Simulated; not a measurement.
# Timings for C3H9O3Yb: PBE, RPA@PBE and more

C3H9O3Yb has 16 atoms, and is taken here as neutral and with spin multiplicity 2. A run at the RPA@PBE/def2-TZVP level (336 basis functions) finished in 45 s, on 4 threads of an Arm Neoverse V1, building on an earlier run. Every run below took under five minutes.

Neighbour distances: Yb–O 2.03 Å, C–O 1.38 Å, C–H 1.12 Å. Single points, computed with an electronic-structure code. Settings: def2-TZVP (336 functions); unrestricted; no search from other starts; core potential; started from an earlier run. Each run used 4 threads of an Arm Neoverse V1.

| Method | Energy (hartree) | Correlation energy (hartree) | Dipole (D) | Wall time | Notes |
| --- | --- | --- | --- | --- | --- |
| PBE-D4 | −1504.89403 | – | – | 15 s |  |
| r²SCAN-D4 | −1504.29228 | – | 0.03 | 88 s | also forces |
| B3LYP-D4 | −1505.07302 | – | 0.04 | 2.4 min | also forces |
| PBE0-D4 | −1504.52578 | – | – | 2.6 min |  |
| PBE-QIDH | −1503.58697 | – | – | 4.2 min | 10 frozen orbitals |
| MP2 | −1502.19620 | −2.67897 | – | 63 s | 10 frozen orbitals |
| RPA@PBE | −1502.94423 | −3.72593 | – | 45 s | 10 frozen orbitals |

No ratio to PBE-D4 is drawn for the higher levels, because of different settings or a start from an earlier run.

The RPA@PBE run was launched with `dft run in.yaml --threads 4 --pin off --events-out ev --progress --plain --max-ram 6963MiB`.

Each time is the wall time of a single run on a host shared with other jobs, which makes it rough. The times of the program are those of a development build of December 2026. The results hold for the settings shown, and need not be converged.
